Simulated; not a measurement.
# The cost of calculations on Si2NH5OF2

Si2NH5OF2 (SMILES O[SiH](F)N[SiH2]F) has 11 atoms, and is taken here as neutral and with spin multiplicity 1. A run at the CCSD(T)/def2-TZVPP level (278 basis functions) took 3.0 s, on one NVIDIA H100 GPU and 2 threads of an AMD EPYC 7R13 (Zen 3). Every run below took under ten seconds.

Neighbour distances include: Si–F 1.59 to 1.60 Å, Si–O 1.63 Å, Si–N 1.71 Å, Si–H 1.47 to 1.48 Å. Single points, computed with an electronic-structure code. Each run used one NVIDIA H100 GPU and 2 threads of an AMD EPYC 7R13 (Zen 3).

| Method | Basis | Energy (hartree) | Correlation energy (hartree) | HOMO–LUMO gap (eV) | Dipole (D) | Wall time | Notes |
| --- | --- | --- | --- | --- | --- | --- | --- |
| BLYP-D4 | def2-TZVPP (278 functions) | −912.04458 | – | 6.68 | – | 2.2 s |  |
| revPBE-D4 | def2-TZVPP (278 functions) | −911.85524 | – | 6.82 | – | 2.2 s |  |
| B97M-V | def2-TZVPP (278 functions) | −911.82854 | – | 7.42 | – | 3.3 s |  |
| r²SCAN-D4 | def2-TZVPP (278 functions) | −911.88518 | – | 7.65 | 1.47 | 2.7 s | also forces |
| HSE06-D4 | def2-TZVPP (278 functions) | −911.47829 | – | 8.34 | – | 2.9 s |  |
| PBE0-D4 | def2-TZVPP (278 functions) | −911.50607 | – | 9.12 | – | 2.5 s |  |
| r²SCANh-D4 | def2-TZVPP (278 functions) | −911.86458 | – | 8.47 | – | 2.7 s |  |
| PBE-QIDH | def2-TZVPP (278 functions) | −911.30023 | – | – | – | 3.1 s | 14 frozen orbitals |
| MP2 | cc-pV(Q+d)Z (498 functions) | −910.73424 | −1.29123 | – | – | 2.4 s | 14 frozen orbitals |
| RPA@PBE | def2-TZVPP (278 functions) | −911.19218 | −1.85957 | – | – | 2.1 s | 14 frozen orbitals |
| CCSD(T) | def2-TZVPP (278 functions) | −910.66680 | −1.25323 | – | – | 3.0 s | 14 frozen orbitals |

No ratio to BLYP-D4/def2-TZVPP is drawn for the higher levels, because of different settings or a GPU on a shared host.

The CCSD(T)/def2-TZVPP run was launched with `dft run in.yaml --threads 2 --pin off --events-out ev --progress --plain --max-ram 20480MiB --backend cuda --devices 0, --max-vram 18GiB`.

Each time is the wall time of a single run on a shared host, where other jobs can slow it. Other jobs may have used the GPU too. The program was a development build of December 2026, and later builds may differ in speed. Unless noted, its times include a search for a lower state from other starts. Results belong to these settings; their convergence is not shown here.
